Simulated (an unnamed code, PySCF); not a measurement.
What r²SCAN cost for C3H12GeSi

C3H12GeSi (SMILES [SiH3]CC[CH2][GeH3]) has 17 atoms, and is taken here as neutral and with spin multiplicity 1.

Neighbour distances include: Ge–C 1.97 Å, Si–C 1.90 Å, C–C 1.52 to 1.53 Å, Ge–H 1.50 Å. Single points, run with the unnamed code. Each run used 4 threads of an Arm Neoverse V1.

Method     Basis                     Energy (hartree)  Wall time  Notes
r²SCAN-D4  def2-SVP (152 functions)  −2487.46677       2.4 s      no search from other starts
HF         STO-3G (54 functions)     −2456.60247       0.24 s

No cost ratio is given, since the runs differ in settings.

Another geometry was used too. Neighbour distances include: Ge–C 1.98 Å, Si–C 1.90 Å, C–C 1.52 to 1.53 Å, Ge–H 1.50 Å. NMR calculation with field gradients, run with PySCF 2.14.0 (with in-house routines). Settings: pcSseg-1 (176 functions); density fitting; PBE0. Result: mean C shielding 167.0 ppm, mean H shielding 29.29 ppm, HOMO–LUMO gap 9.18 eV.

The r²SCAN-D4/def2-SVP run was launched with:
    dft run input.yaml --threads 4 --pin off --max-ram 7830MiB --events-out events.jsonl --progress --plain --runs-dir runs

Times are wall-clock times, each measured once on a host shared with other jobs, which makes it rough. The times of the unnamed code are those of a development build of December 2026. Unless noted, its times include a search for a lower state from other starts. The results hold for the settings shown, and need not be converged.
